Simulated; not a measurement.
# KAlCl3: results and run times by method

KAlCl3 (SMILES [Cl][Al]([Cl])[Cl].[K+]) has 5 atoms, and is taken here with a charge of +1 and with spin multiplicity 1. A run at the CCSD(T)/def2-TZVPPD level (237 basis functions) finished in 1.7 min, on 4 threads of an Arm Neoverse V2. Every run below took under five minutes.

Neighbour distances: Al–Cl 2.04 to 2.10 Å. No bond of normal length joins K and AlCl3, which come within 6.25 Å. Single points, run with an electronic-structure code. Settings: def2-TZVPPD (237 functions). Hardware for each run: 4 threads of an Arm Neoverse V2.
- PBE-D4: 2.7 s; energy −2222.12902 hartree
- r²SCAN-D4: 6.0 s; energy −2222.90104 hartree
- B3LYP-D4: 4.5 s; energy −2223.13103 hartree
- PBE0-D4: 4.8 s; energy −2222.31416 hartree, HOMO–LUMO gap 6.08 eV
- ωB97M-V: 12 s; energy −2222.94736 hartree
- CCSD(T) (25 frozen orbitals): 1.7 min; energy −2220.57403 hartree, correlation energy −0.87253 hartree

With matching settings and hardware, r²SCAN-D4 took about 2.3 times as long as PBE-D4, ωB97M-V about 4.5 times and CCSD(T) about 37 times.

The CCSD(T) run was launched with `dft run in.yaml --threads 4 --pin off --events-out ev --progress --plain --max-ram 9574MiB`.

Each time is the wall time of a single run on a shared host, where other jobs can slow it. The times of the program are those of a development build of December 2026. Unless noted, its times include a search for a lower state from other starts. Results belong to these settings; their convergence is not shown here.
